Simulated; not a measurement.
# The cost of calculations on Gd6O

The system is a crystal of composition Gd6O. A run at the r²SCAN level (7 atoms, 12×12×2 k mesh) took 3.0 min, on 1 thread of an Intel Xeon Gold 6455B (Sapphire Rapids). Every run below took under five minutes.

Cell: 7 atoms, space group P-3m1, edges of 3.609, 3.609 and 17.551 Å, angles of 90°, 90° and 120°, 28.28 Å³ per atom. Single points with forces, stress and populations, computed with an electronic-structure code. Settings: spin-polarised. Each one ran with 1 thread of an Intel Xeon Gold 6455B (Sapphire Rapids).

| Method | Basis | k mesh | Gap (eV) | Pressure (GPa) | Largest force (eV/Å) | Net moment (μB) | Wall time |
| --- | --- | --- | --- | --- | --- | --- | --- |
| PBE | PAW, 420 eV | 6×6×2 | none | 0.0 | 0.015 | 44.88 | 47 s |
| r²SCAN | PAW, 500 eV | 12×12×2 | none | 0.1 | 0.296 | 47.88 | 3.0 min |

No ratio is drawn from the two times, since the runs differ in settings.

The r²SCAN run was launched with `dft run input.yaml --threads 1 --pin off --max-ram 2560MiB --backend cpu --events-out ev --progress --plain --runs-dir out`.

Times are wall-clock times, each measured once on a shared host, where other jobs can slow it. The times of the program are those of a development build of December 2026. With spin, its times can include a search for a lower state. Some runs may not have reached the lowest state. The results hold for the settings shown, and need not be converged.
